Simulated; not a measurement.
C2H6ClFGe at 2 levels of theory: results, times and hardware

C2H6ClFGe has 11 atoms, and is taken here as neutral and with spin multiplicity 1. A run at the r²SCAN-D4/def2-SVP level (122 basis functions) took 2.8 s, on 2 threads of an Arm Neoverse V1. Every run below took under ten seconds.

Neighbour distances: Ge–Cl 2.20 Å, Ge–C 2.05 Å, C–F 1.38 Å, C–H 1.09 Å. No bond of normal length joins CH3F and CH3ClGe, which come within 2.64 Å. Single points, run with an electronic-structure code. Each one ran with 2 threads of an Arm Neoverse V1.

Method     Basis                     Energy (hartree)  Wall time  Notes
r²SCAN-D4  def2-SVP (122 functions)  −2716.21692       2.8 s      no search from other starts
HF         STO-3G (48 functions)     −2682.69284       0.28 s

No ratio is drawn from the two times, since the runs differ in settings.

The r²SCAN-D4/def2-SVP run was launched with:
    dft run input.yaml --threads 2 --pin off --max-ram 4350MiB --events-out events.jsonl --progress --plain --runs-dir runs

Each time is the wall time of a single run on a host shared with other jobs, which makes it rough. The times of the program are those of a development build of December 2026. Unless noted, its times include a search for a lower state from other starts. The results hold for the settings shown, and need not be converged.
